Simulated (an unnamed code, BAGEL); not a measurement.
# Timings for C2HClOS: HF and CAM-B3LYP

C2HClOS has 6 atoms, and is taken here with a charge of +1 and with spin multiplicity 2. A run at the CAM-B3LYP/STO-3G level (34 basis functions) needed 2.9 s in the unnamed code, on 2 threads of an Arm Neoverse V2. Every run below took under ten seconds.

Neighbour distances include: C–Cl 1.73 Å, C–S 1.58 Å, C–O 1.33 to 1.46 Å, C–C 1.44 Å. Single point with forces, run with the unnamed code. Settings: STO-3G (34 functions); unrestricted. CAM-B3LYP took 2.9 s on 2 threads of an Arm Neoverse V2. Result: energy −998.57338 hartree.

Neighbour distances include: C–Cl 1.73 Å, C–S 1.58 Å, C–O 1.33 to 1.46 Å, C–C 1.44 Å. Single point, run with BAGEL 1.2.2. Settings: 6-31G* (80 functions); unrestricted; density fitting with qzvpp-jkfit. HF took 8.4 s on 1 thread of an Arm Neoverse N1. Result: energy −1007.77207 hartree.

The CAM-B3LYP/STO-3G run was launched with `dft run in.yaml --threads 2 --pin off --events-out ev --progress --plain --max-ram 4352MiB`.

Times are wall-clock times, each measured once on a host shared with other jobs, which makes it rough. The times of the unnamed code are those of a development build of December 2026. Unless noted, its times include a search for a lower state from other starts. Results belong to these settings; their convergence is not shown here.
